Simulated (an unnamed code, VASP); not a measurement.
# BAsI6: results and run times by method

The system is a crystal of composition BAsI6. A relaxation of cell and atoms at the r²SCAN+rVV10 level (8 atoms, 4×4×2 k mesh) finished in 7.3 min in the unnamed code, on 4 threads of an Arm Neoverse V1.

Starting cell: 8 atoms, space group Cm, edges of 5.878, 5.878 and 11.934 Å, angles of 90.6°, 90.6° and 84.5°, 51.30 Å³ per atom. Relaxation of cell and atoms, run with the unnamed code. Further output: fields on a grid. Settings: plane waves to 500 eV with PAW; a 4×4×2 k mesh; no spin polarisation. r²SCAN+rVV10 took 7.3 min on 4 threads of an Arm Neoverse V1. Result: relaxed volume 51.77 Å³/atom, gap 1.44 eV.

The cell is the same as at the start above. Single point with forces and stress, computed with VASP 6.6.1. Settings: plane waves to 520 eV with PAW (As, B, I); a 4×4×2 k mesh; no spin polarisation; PBEsol. Result: gap 1.03 eV, pressure 0.0 GPa, largest force 0.047 eV/Å.

The r²SCAN+rVV10 run was launched with `dft run input.yaml --threads 4 --pin off --max-ram 4608MiB --backend cpu --events-out ev --progress --plain --runs-dir out`.

Times are wall-clock times, each measured once on a host shared with other jobs, which makes it rough. The times of the unnamed code are those of a development build of December 2026. Gaps are read on the k mesh, which can miss the band edges. Results belong to these settings; their convergence is not shown here.
